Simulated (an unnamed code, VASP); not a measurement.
# What PBE and r²SCAN cost for RaCoO3

The system is a crystal of composition RaCoO3. A run at the r²SCAN level (5 atoms, 6×6×6 k mesh) finished in 4.0 min in VASP, with 1 MPI rank on an Intel Xeon Platinum 8488C (Sapphire Rapids).

Cell: 5 atoms, space group Pm-3m, edges of 3.992 Å, angles of 90°, 12.72 Å³ per atom. Single point with populations and fields on a grid, computed with VASP 6.6.1. Settings: plane waves to 660 eV with PAW (Co, O, Ra_sv); a 6×6×6 k mesh; spin-polarised. r²SCAN took 4.0 min with 1 MPI rank on an Intel Xeon Platinum 8488C (Sapphire Rapids). Result: no gap, pressure −0.1 GPa, net moment 3.64 μB.

The time of r²SCAN includes a first step with PBE, which took 71 s.

Another cell: 5 atoms, space group Pm-3m, edges of 4.290 Å, angles of 90°, 15.79 Å³ per atom. Single point with forces, stress and populations, run with the unnamed code. Settings: plane waves to 600 eV with PAW; a 6×6×6 k mesh; spin-polarised; PBE. Result: no gap, pressure −15.6 GPa, net moment 3.74 μB.

Each step of the r²SCAN run was launched with `mpirun -np 1 vasp_std > vasp.out`.

Times are wall-clock times, each measured once on a shared host, where other jobs can slow it. The results hold for the settings shown, and need not be converged.
